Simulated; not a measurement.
# The cost of calculations on CH3ClFMoNO

CH3ClFMoNO (SMILES C[N]=[Mo](=[O])([F])[Cl]) has 9 atoms, and is taken here as neutral and with spin multiplicity 1. A run at the CCSD(T)/def2-TZVPP level (264 basis functions) took 4.8 min, on 8 threads of an Arm Neoverse V1.

Neighbour distances include: Mo–Cl 2.27 Å, Mo–F 1.86 Å, Mo–O 1.67 Å, Mo–N 1.71 Å. Single points, run with an electronic-structure code. Settings: core potential. Each run used 8 threads of an Arm Neoverse V1.

| Method | Basis | Energy (hartree) | Correlation energy (hartree) | HOMO–LUMO gap (eV) | Dipole (D) | Wall time | Notes |
| --- | --- | --- | --- | --- | --- | --- | --- |
| LDA | def2-TZVPP (264 functions) | −794.90522 | – | 3.60 | – | 1.0 s |  |
| revPBE-D4 | def2-TZVPP (264 functions) | −798.39241 | – | 3.69 | – | 1.6 s |  |
| B97M-V | def2-TZVPP (264 functions) | −798.28119 | – | 4.06 | – | 7.5 s |  |
| r²SCAN-D4 | def2-TZVPP (264 functions) | −798.35261 | – | 3.98 | 2.89 | 3.7 s | also forces |
| HSE06-D4 | def2-TZVPP (264 functions) | −797.98592 | – | 4.97 | – | 2.5 s |  |
| PBE0-D4 | def2-TZVPP (264 functions) | −798.00620 | – | 5.74 | – | 2.5 s |  |
| r²SCANh-D4 | def2-TZVPP (264 functions) | −798.30049 | – | 4.77 | – | 3.8 s |  |
| PBE-QIDH | def2-TZVPP (264 functions) | −797.82339 | – | – | – | 5.5 s | 9 frozen orbitals |
| MP2 | def2-QZVPP (469 functions) | −797.46607 | −1.81984 | – | – | 16 s | 9 frozen orbitals |
| RPA@PBE | def2-TZVPP (264 functions) | −797.93969 | −2.42290 | – | – | 5.5 s | 9 frozen orbitals |
| CCSD(T) | def2-TZVPP (264 functions) | −797.32565 | −1.70995 | – | – | 4.8 min | 9 frozen orbitals |

At the same numerical settings on the same kind of machine, PBE-QIDH/def2-TZVPP took about 5.5 times as long as LDA/def2-TZVPP, RPA@PBE/def2-TZVPP about 5.5 times and CCSD(T)/def2-TZVPP about 290 times. No ratio to LDA/def2-TZVPP is drawn for r²SCAN-D4/def2-TZVPP or MP2/def2-QZVPP, since the runs differ in settings.

The CCSD(T)/def2-TZVPP run was launched with `dft run in.yaml --threads 8 --pin off --events-out ev --progress --plain --max-ram 18278MiB`.

Each time is the wall time of a single run on a host shared with other jobs, which makes it rough. The times of the program are those of a development build of December 2026. Unless noted, its times include a search for a lower state from other starts. Results belong to these settings; their convergence is not shown here.
